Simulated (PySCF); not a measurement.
# What PBE0 and B3LYP cost for C2H11B4N3

C2H11B4N3 (SMILES CB(C)N1BNBNB1) has 20 atoms, and is taken here as neutral and with spin multiplicity 1. A TDDFT calculation at the B3LYP/def2-SVPD level (268 basis functions) took 2.3 min in PySCF, on 1 thread of an Intel Xeon at 2.5 GHz. Every run below took under five minutes.

Neighbour distances include: B–N 1.42 to 1.46 Å, B–C 1.58 Å, N–H 1.01 Å, C–H 1.10 to 1.11 Å. TDDFT calculation with polarisability, computed with PySCF 2.14.0 (with in-house routines). Settings: def2-SVPD (268 functions); density fitting; continuum solvent, chloroform. B3LYP (6 singlets) took 2.3 min on 1 thread of an Intel Xeon at 2.5 GHz. Result: lowest singlet excitation 6.12 eV, HOMO–LUMO gap 7.20 eV.

The geometry is the same as above. NMR calculation with field gradients and fields on a grid, computed with PySCF 2.14.0 (with in-house routines). Settings: pcSseg-1 (208 functions); density fitting. PBE0 took 1.9 min on 1 thread of an Intel Xeon at 2.5 GHz. Result: mean C shielding 172.4 ppm, mean H shielding 28.36 ppm, HOMO–LUMO gap 7.64 eV.

Times are wall-clock times, each measured once on a host shared with other jobs, which makes it rough. The results hold for the settings shown, and need not be converged.
